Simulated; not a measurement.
# How long does PBE0 take for C4H6F2O4Ti?

C4H6F2O4Ti has 17 atoms, and is taken here with a charge of +1 and with spin multiplicity 2. A run at the PBE0-D4/def2-TZVP level (391 basis functions) took 34 s, on 4 threads of an Arm Neoverse V2, building on an earlier run.

Neighbour distances include: Ti–F 1.70 Å, Ti–O 1.96 to 2.01 Å, Ti–C 2.39 Å, C–O 1.25 to 1.28 Å. Single points, computed with an electronic-structure code. Settings: def2-TZVP (391 functions); unrestricted; no search from other starts; started from an earlier run. Hardware for each run: 4 threads of an Arm Neoverse V2.

| Method | Energy (hartree) | Wall time |
| --- | --- | --- |
| PBE-D4 | −1505.45176 | 12 s |
| PBE0-D4 | −1505.44227 | 34 s |

No ratio is drawn from the two times, because of a start from an earlier run.

The PBE0-D4 run was launched with `dft run in.yaml --threads 4 --pin off --events-out ev --progress --plain --max-ram 6963MiB`.

Each time is the wall time of a single run on a host shared with other jobs, which makes it rough. The times of the program are those of a development build of December 2026. Results belong to these settings; their convergence is not shown here.
